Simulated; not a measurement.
What PBE and CCSD(T) cost for C2H3BO

C2H3BO has 7 atoms, and is taken here as neutral and with spin multiplicity 1. A run at the CCSD(T)/def2-TZVPP level (166 basis functions) finished in 21 s, on 2 threads of an Arm Neoverse V2. Every run below took under a minute.

Neighbour distances: B–O 1.20 Å, C–C 1.33 Å, B–C 1.52 Å, C–H 1.08 to 1.09 Å. Single points, computed with an electronic-structure code. Settings: def2-TZVPP (166 functions). Each run used 2 threads of an Arm Neoverse V2.

Method     Energy (hartree)  Correlation energy (hartree)  HOMO–LUMO gap (eV)  Wall time  Notes
PBE-D4     −177.96938        –                             –                   1.1 s
r²SCAN-D4  −178.08715        –                             –                   2.4 s
B3LYP-D4   −178.20796        –                             –                   1.5 s
PBE0-D4    −177.97697        –                             7.14                1.6 s
ωB97M-V    −178.12466        –                             –                   4.6 s
CCSD(T)    −177.82135        −0.68628                      –                   21 s       4 frozen orbitals

With matching settings and hardware, r²SCAN-D4 took about 2.1 times as long as PBE-D4, ωB97M-V about 4.0 times and CCSD(T) about 18 times.

The CCSD(T) run was launched with:
    dft run in.yaml --threads 2 --pin off --events-out ev --progress --plain --max-ram 4352MiB

Times are wall-clock times, each measured once on a shared host, where other jobs can slow it. The times of the program are those of a development build of December 2026. Unless noted, its times include a search for a lower state from other starts. The results hold for the settings shown, and need not be converged.
